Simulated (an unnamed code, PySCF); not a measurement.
What r²SCAN and CCSD(T) cost for SiAsPH6

SiAsPH6 (SMILES P[SiH2][AsH2]) has 9 atoms, and is taken here as neutral and with spin multiplicity 1. A run at the CCSD(T)/def2-TZVP level (158 basis functions) took 74 s in the unnamed code, on 2 threads of an AMD EPYC 7571. Every run below took under five minutes.

Neighbour distances include: Si–As 2.37 Å, Si–P 2.27 Å, As–H 1.53 Å, P–H 1.43 Å. Single points, computed with the unnamed code. Each one ran with 2 threads of an AMD EPYC 7571.

Method   Basis                       Energy (hartree)  Correlation energy (hartree)  HOMO–LUMO gap (eV)  Dipole (D)  Wall time  Notes
PBE0     def2-TZVPD (194 functions)  −2869.82589       –                             6.95                0.61        16 s       also forces
CCSD(T)  def2-TZVP (158 functions)   −2868.00491       −0.61627                      –                   –           74 s       19 frozen orbitals

No ratio is drawn from the two times, since the runs differ in settings.

Another geometry was used too. Neighbour distances include: Si–As 2.33 Å, Si–P 2.25 Å, As–H 1.50 Å, P–H 1.38 Å. Single point, run with PySCF 2.14.0. Settings: cc-pVDZ (93 functions), MP2 (3 frozen orbitals). Result: energy −2867.71638 hartree, correlation energy −0.38614 hartree.

Another geometry was used too. Neighbour distances include: Si–As 2.34 Å, Si–P 2.25 Å, As–H 1.50 Å, P–H 1.38 Å. Single point, computed with the unnamed code. Settings: def2-SVP (98 functions); no search from other starts. r²SCAN-D4 took 3.6 s on 2 threads of an AMD EPYC 7571. Result: energy −2869.79578 hartree.

The CCSD(T)/def2-TZVP run was launched with:
    dft run input.yaml --threads 2 --pin off --max-ram 4350MiB --events-out events.jsonl --progress --plain --runs-dir runs

Each time is the wall time of a single run on a host shared with other jobs, which makes it rough. The unnamed code was a development build of December 2026, and later builds may differ in speed. Unless noted, its times include a search for a lower state from other starts. Results belong to these settings; their convergence is not shown here.
